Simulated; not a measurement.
What r²SCAN and PBE0 cost for C4H11O

C4H11O (SMILES CC(C)(C)[OH2+]) has 16 atoms, and is taken here with a charge of +1 and with spin multiplicity 3, which need not be its ground state. A run at the PBE0/def2-SVPD level (191 basis functions) took 16 s, on 2 threads of an Intel Xeon 6975P-C (Granite Rapids). Every run below took under a minute.

Neighbour distances: C–O 1.68 Å, C–C 1.51 Å, O–H 0.99 Å, C–H 1.11 Å. Single point, computed with an electronic-structure code. Settings: def2-SVPD (191 functions); unrestricted. PBE0 took 16 s on 2 threads of an Intel Xeon 6975P-C (Granite Rapids). Result: energy −233.28167 hartree.

Another geometry was used too. Neighbour distances: C–O 1.56 Å, C–C 1.51 Å, O–H 0.98 Å, C–H 1.09 Å. Single point, computed with an electronic-structure code. Settings: def2-SVP (125 functions); unrestricted; no search from other starts. r²SCAN-D4 took 2.6 s on 2 threads of an Intel Xeon 6975P-C (Granite Rapids). Result: energy −233.38311 hartree.

The PBE0/def2-SVPD run was launched with:
    dft run input.yaml --threads 2 --pin off --max-ram 4350MiB --events-out events.jsonl --progress --plain --runs-dir runs

Each time is the wall time of a single run on a shared host, where other jobs can slow it. The times of the program are those of a development build of December 2026. Unless noted, its times include a search for a lower state from other starts. Results belong to these settings; their convergence is not shown here.
